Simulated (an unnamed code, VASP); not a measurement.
# Na3BTe3: PBEsol and r²SCAN

The system is a crystal of composition Na3BTe3. A relaxation of cell and atoms at the r²SCAN+rVV10 level (7 atoms, 6×6×6 k mesh) finished in 2.2 min in the unnamed code, on 4 threads of an Arm Neoverse V1.

Starting cell: 7 atoms, space group R3m, edges of 7.184 Å, angles of 113.5°, 33.38 Å³ per atom. Relaxation of cell and atoms, computed with the unnamed code. Settings: plane waves to 500 eV with PAW; a 6×6×6 k mesh; no spin polarisation. r²SCAN+rVV10 took 2.2 min on 4 threads of an Arm Neoverse V1. Result: relaxed volume 33.67 Å³/atom, gap 1.62 eV.

The cell is the same as at the start above. Single point with forces and stress, run with VASP 6.6.1. Settings: plane waves to 500 eV with PAW (B, Na_pv, Te); a 4×4×4 k mesh; no spin polarisation. PBEsol result: gap 1.25 eV, pressure 0.1 GPa, largest force 0.053 eV/Å.

The r²SCAN+rVV10 run was launched with `dft run input.yaml --threads 4 --pin off --max-ram 4608MiB --backend cpu --events-out ev --progress --plain --runs-dir out`.

Times are wall-clock times, each measured once on a host shared with other jobs, which makes it rough. The times of the unnamed code are those of a development build of December 2026. Gaps are read on the k mesh, which can miss the band edges. Results belong to these settings; their convergence is not shown here.
